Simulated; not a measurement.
# C4H3ClOS: results and run times by method

C4H3ClOS (SMILES Oc1cscc1Cl) has 10 atoms, and is taken here as neutral and with spin multiplicity 1. A run at the CCSD(T)/def2-SVP level (121 basis functions) took 23 s, on 2 threads of an Intel Xeon Platinum 8259CL (Cascade Lake).

Neighbour distances include: C–Cl 1.74 Å, C–S 1.73 to 1.74 Å, C–O 1.35 Å, C–C 1.38 to 1.44 Å. Single points, run with an electronic-structure code. Hardware for each run: 2 threads of an Intel Xeon Platinum 8259CL (Cascade Lake).

| Method | Basis | Energy (hartree) | Correlation energy (hartree) | Wall time | Notes |
| --- | --- | --- | --- | --- | --- |
| MP2 | def2-TZVPP (281 functions) | −1086.42348 | −1.23332 | 21 s | 15 frozen orbitals |
| CCSD(T) | def2-SVP (121 functions) | −1085.67741 | −1.05150 | 23 s | 15 frozen orbitals |

No cost ratio is given, since the runs differ in settings.

Another geometry was used too. Neighbour distances include: C–Cl 1.73 Å, C–S 1.71 to 1.72 Å, C–O 1.35 Å, C–C 1.36 to 1.43 Å. Single point, run with an electronic-structure code. Settings: def2-SVP (121 functions); no search from other starts. r²SCAN-D4 took 3.3 s on 2 threads of an Intel Xeon Platinum 8259CL (Cascade Lake). Result: energy −1087.21163 hartree, HOMO–LUMO gap 4.40 eV.

The CCSD(T)/def2-SVP run was launched with `dft run input.yaml --threads 2 --pin off --max-ram 5220MiB --events-out events.jsonl --progress --plain --runs-dir runs`.

Each time is the wall time of a single run on a shared host, where other jobs can slow it. The times of the program are those of a development build of December 2026. Unless noted, its times include a search for a lower state from other starts. Results belong to these settings; their convergence is not shown here.
